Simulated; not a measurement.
The cost of calculations on FeSi

FeSi has 2 atoms, and is taken here with a charge of +1 and with spin multiplicity 2. A run at the RPA@PBE/def2-SVP level (49 basis functions) finished in 23 s, on 1 thread of an AMD EPYC 7R13 (Zen 3). Every run below took under a minute.

Neighbour distances: Fe–Si 2.01 Å. Single points, computed with an electronic-structure code. Settings: def2-SVP (49 functions); unrestricted. Each one ran with 1 thread of an AMD EPYC 7R13 (Zen 3).

Method   Energy (hartree)  Correlation energy (hartree)  Wall time  Notes
PBE      −1552.18878       –                             21 s
r²SCAN   −1552.51656       –                             43 s       also forces
HF       −1550.74846       –                             5.0 s
B3LYP    −1552.60513       –                             30 s
BHLYP    −1552.50915       –                             41 s
PBE0     −1552.20782       –                             24 s       also forces
B2PLYP   −1552.12443       –                             36 s       14 frozen orbitals
RPA@PBE  −1551.07914       −0.51479                      23 s       14 frozen orbitals

No ratio to PBE is drawn for the higher levels, because of different settings or searches for a lower state. ⟨S²⟩ of the unrestricted determinant reaches 3.55, against 0.75 for a pure spin state.

The RPA@PBE run was launched with:
    dft run in.yaml --threads 1 --pin off --events-out ev --progress --plain --max-ram 2816MiB --backend cpu

Times are wall-clock times, each measured once on a host shared with other jobs, which makes it rough. The program was a development build of December 2026, and later builds may differ in speed. Unless noted, its times include a search for a lower state from other starts. The results hold for the settings shown, and need not be converged.
